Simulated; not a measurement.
# C5H4Cl2O at 2 levels of theory: results, times and hardware

C5H4Cl2O (SMILES C=CC(=O)C=C(Cl)Cl) has 12 atoms, and is taken here as neutral and with spin multiplicity 1. A run at the r²SCAN-D4/def2-SVP level (140 basis functions) needed 0.94 s, on 4 threads of an Intel Xeon 6975P-C (Granite Rapids). Every run below took under ten seconds.

Neighbour distances: C–Cl 1.70 to 1.72 Å, C–O 1.21 Å, C–C 1.33 to 1.48 Å, C–H 1.08 Å. Single points, run with an electronic-structure code. Hardware for each run: 4 threads of an Intel Xeon 6975P-C (Granite Rapids).
- r²SCAN-D4 (def2-SVP, 140 functions; no search from other starts): 0.94 s; energy −1187.81217 hartree
- HF (STO-3G, 52 functions): 0.16 s; energy −1172.23402 hartree

No ratio is drawn from the two times, since the runs differ in settings.

The r²SCAN-D4/def2-SVP run was launched with `dft run input.yaml --threads 4 --pin off --max-ram 7830MiB --events-out events.jsonl --progress --plain --runs-dir runs`.

Times are wall-clock times, each measured once on a host shared with other jobs, which makes it rough. The program was a development build of December 2026, and later builds may differ in speed. Unless noted, its times include a search for a lower state from other starts. Results belong to these settings; their convergence is not shown here.
